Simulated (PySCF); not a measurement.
C3H9DyN6: results and run times by method

C3H9DyN6 has 19 atoms, and is taken here as neutral and with spin multiplicity 1. A run at the CAM-B3LYP level (204 basis functions) took 26 s in PySCF, on 4 threads of an Arm Neoverse V1, building on an earlier run. Every run below took under a minute.

Neighbour distances include: Dy–N 2.41 Å, Dy–C 2.81 Å, C–N 1.33 Å, N–H 1.01 Å. Single points with forces, computed with PySCF 2.14.0. Settings: Dy lcecp-1-SVP with ECP55, N def2-SVP, C def2-SVP, H def2-SVP (204 functions); density fitting; 9 f electrons in the core, outside the multiplicity; started from an earlier run. Each one ran with 4 threads of an Arm Neoverse V1.

Method     Energy (hartree)  HOMO–LUMO gap (eV)  Dipole (D)  Wall time
PBE        −484.67607        4.26                0.00        20 s
M06-L      −485.15866        4.77                0.02        32 s
r²SCAN     −484.96616        4.72                0.00        30 s
CAM-B3LYP  −484.95237        8.89                0.00        26 s

No ratio to PBE is drawn for M06-L, r²SCAN or CAM-B3LYP, because of a start from an earlier run.

The CAM-B3LYP run was launched with:
    OMP_NUM_THREADS=4 python run.py

Each time is the wall time of a single run on a shared host, where other jobs can slow it. Results belong to these settings; their convergence is not shown here.
